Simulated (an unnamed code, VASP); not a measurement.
LiHSe: results and run times by method

The system is a crystal of composition LiHSe. A run at the r²SCAN+SOC level (6 atoms, 3×5×5 shifted k mesh) took 52 min in VASP, with 1 MPI rank on an Intel Xeon Platinum 8375C (Ice Lake).

Starting cell: 6 atoms, space group Ama2, edges of 6.374, 4.075 and 4.075 Å, angles of 91.1°, 90° and 90°, 17.64 Å³ per atom. Relaxation of the atoms, run with the unnamed code. Further output: DOS, Bader charges, populations and fields on a grid. Settings: plane waves to 420 eV with PAW; a 4×6×6 k mesh; no spin polarisation; started from an earlier run. PBE result: gap 2.61 eV.

Another cell: 6 atoms, space group Ama2, edges of 6.430, 4.111 and 4.111 Å, angles of 91.1°, 90° and 90°, 18.11 Å³ per atom. Single point with forces, stress and populations, computed with VASP 6.6.1. Settings: plane waves to 830 eV with PAW (H, Li_sv, Se); a 3×5×5 shifted k mesh; noncollinear spin. r²SCAN+SOC took 52 min with 1 MPI rank on an Intel Xeon Platinum 8375C (Ice Lake). Result: pressure 2.2 GPa, largest force 1.500 eV/Å.

The forces show that the atoms are well away from equilibrium. The time of r²SCAN+SOC includes a first step with PBE, which took 9.6 min.

Each step of the r²SCAN+SOC run was launched with:
    mpirun -np 1 vasp_ncl > vasp.out

Times are wall-clock times, each measured once on a host shared with other jobs, which makes it rough. Gaps are read on the k mesh, which can miss the band edges. Results belong to these settings; their convergence is not shown here.
